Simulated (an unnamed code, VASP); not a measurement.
# How long does r²SCAN take for TiB?

The system is a crystal of composition TiB. A relaxation of cell and atoms at the r²SCAN level (4 atoms, 6×6×4 k mesh) took 45 s in the unnamed code, on 1 thread of a virtual AMD Turin (Zen 5).

Starting cell: 4 atoms, space group P6_3/mmc, edges of 3.141, 3.141 and 4.488 Å, angles of 90°, 90° and 120°, 9.59 Å³ per atom. Relaxation of cell and atoms, computed with the unnamed code. Settings: plane waves to 500 eV with PAW; a 6×6×4 k mesh; no spin polarisation. r²SCAN took 45 s on 1 thread of a virtual AMD Turin (Zen 5). Result: relaxed volume 12.27 Å³/atom, no gap.

Starting cell: 4 atoms, space group P6_3/mmc, edges of 3.831, 3.831 and 4.415 Å, angles of 90°, 90° and 120°, 14.03 Å³ per atom. Relaxation of cell and atoms, run with VASP 6.6.1. Settings: plane waves to 600 eV with PAW (B, Ti_sv); a 12×12×10 k mesh; no spin polarisation; PBEsol. Result: relaxed volume 14.02 Å³/atom, no gap.

A busy host probably lengthened the run of PBEsol.

The r²SCAN run was launched with `dft run input.yaml --threads 1 --pin off --max-ram 3072MiB --backend cpu --events-out ev --progress --plain --runs-dir out`.

Times are wall-clock times, each measured once on a shared host, where other jobs can slow it. The unnamed code was a development build of December 2026, and later builds may differ in speed. Results belong to these settings; their convergence is not shown here.
